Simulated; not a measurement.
# Timings for U2RuC2: PBEsol, r²SCAN and more

The system is a crystal of composition U2RuC2. A relaxation at fixed volume at the r²SCAN-D4+U level (5 atoms, 10×10×10 k mesh) needed 1.8 min, on 8 threads of an Arm Neoverse V1, building on an earlier run. Every run below took under five minutes.

Starting cell: 5 atoms, space group I4/mmm, edges of 6.867 Å, angles of 149.2°, 149.2° and 44.1°, 16.93 Å³ per atom. Relaxations at fixed volume, computed with an electronic-structure code. Further output: populations. Settings: a 10×10×10 k mesh; spin-polarised; started from an earlier run. Hardware for each run: 8 threads of an Arm Neoverse V1.
- PBEsol-D3(BJ)+U (plane waves to 420 eV with PAW; U = 4 eV on U): 43 s; no gap, net moment 3.82 μB
- revPBE-D4+U (plane waves to 420 eV with PAW; U = 4 eV on U): 44 s; no gap, net moment 3.64 μB
- r²SCAN-D4+U (plane waves to 500 eV with PAW; U = 2 eV on U): 1.8 min; no gap, net moment 2.62 μB

No ratio to PBEsol-D3(BJ)+U is drawn for r²SCAN-D4+U, since the runs differ in settings.

The r²SCAN-D4+U run was launched with `dft run input.yaml --threads 8 --pin off --max-ram 12288MiB --backend cpu --events-out ev --progress --plain --runs-dir out`.

Each time is the wall time of a single run on a host shared with other jobs, which makes it rough. The program was a development build of December 2026, and later builds may differ in speed. Some runs may not have reached the lowest state. Results belong to these settings; their convergence is not shown here.
